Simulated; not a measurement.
# Li2GeH2S: results and run times by method

Li2GeH2S has 6 atoms, and is taken here as neutral and with spin multiplicity 1. A run at the r²SCAN-D4/def2-SVP level (78 basis functions) took 2.0 s, on 1 thread of an Arm Neoverse V2. Every run below took under ten seconds.

Neighbour distances: Ge–S 2.05 Å, Li–S 2.35 Å, Li–Li 2.52 Å, Li–H 1.46 to 1.49 Å. Single points, computed with an electronic-structure code. Hardware for each run: 1 thread of an Arm Neoverse V2.
- r²SCAN-D4 (def2-SVP, 78 functions; no search from other starts): 2.0 s; energy −2491.01958 hartree
- HF (STO-3G, 39 functions): 0.20 s; energy −2460.77730 hartree

No cost ratio is given, since the runs differ in settings.

The r²SCAN-D4/def2-SVP run was launched with `dft run input.yaml --threads 1 --pin off --max-ram 2610MiB --events-out events.jsonl --progress --plain --runs-dir runs`.

Each time is the wall time of a single run on a host shared with other jobs, which makes it rough. The times of the program are those of a development build of December 2026. Unless noted, its times include a search for a lower state from other starts. The results hold for the settings shown, and need not be converged.
